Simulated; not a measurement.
# Timings for C6H7FO: HF and r²SCAN

C6H7FO (SMILES C#CC1(F)CCOC1) has 15 atoms, and is taken here as neutral and with spin multiplicity 1. A run at the r²SCAN-D4/def2-SVP level (147 basis functions) finished in 6.0 s, on 2 threads of an Intel Xeon at 2.5 GHz (Skylake/Cascade Lake).

Neighbour distances: C–F 1.39 Å, C–O 1.41 Å, C–C 1.20 to 1.55 Å, C–H 1.05 to 1.10 Å. Single points, computed with an electronic-structure code. Each one ran with 2 threads of an Intel Xeon at 2.5 GHz (Skylake/Cascade Lake).
- r²SCAN-D4 (def2-SVP, 147 functions; no search from other starts): 6.0 s; energy −407.29429 hartree, HOMO–LUMO gap 5.79 eV
- HF (STO-3G, 47 functions): 1.0 s; energy −400.31716 hartree

No cost ratio is given, since the runs differ in settings.

The r²SCAN-D4/def2-SVP run was launched with `dft run input.yaml --threads 2 --pin off --max-ram 5220MiB --events-out events.jsonl --progress --plain --runs-dir runs`.

Times are wall-clock times, each measured once on a host shared with other jobs, which makes it rough. The program was a development build of December 2026, and later builds may differ in speed. Unless noted, its times include a search for a lower state from other starts. The results hold for the settings shown, and need not be converged.
